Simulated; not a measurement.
The cost of calculations on GeSiH5OClF

GeSiH5OClF has 10 atoms, and is taken here with a charge of +1 and with spin multiplicity 1. A run at the r²SCAN-D4/def2-SVP level (121 basis functions) needed 1.2 s, on 2 threads of an Intel Xeon 6975P-C (Granite Rapids). Every run below took under ten seconds.

Neighbour distances include: Ge–Cl 2.64 Å, Ge–O 1.66 Å, Si–Cl 2.09 Å, Si–F 1.63 Å. No bond of normal length joins GeSiH3OClF, H and H, which come within 0.81 Å. Single points, computed with an electronic-structure code. Hardware for each run: 2 threads of an Intel Xeon 6975P-C (Granite Rapids).

Method     Basis                     Energy (hartree)  HOMO–LUMO gap (eV)  Wall time  Notes
r²SCAN-D4  def2-SVP (121 functions)  −3003.80397       5.04                1.2 s      no search from other starts
HF         STO-3G (51 functions)     −2966.57285       –                   0.22 s

No ratio is drawn from the two times, since the runs differ in settings.

The r²SCAN-D4/def2-SVP run was launched with:
    dft run input.yaml --threads 2 --pin off --max-ram 4350MiB --events-out events.jsonl --progress --plain --runs-dir runs

Each time is the wall time of a single run on a host shared with other jobs, which makes it rough. The program was a development build of December 2026, and later builds may differ in speed. Unless noted, its times include a search for a lower state from other starts. The results hold for the settings shown, and need not be converged.
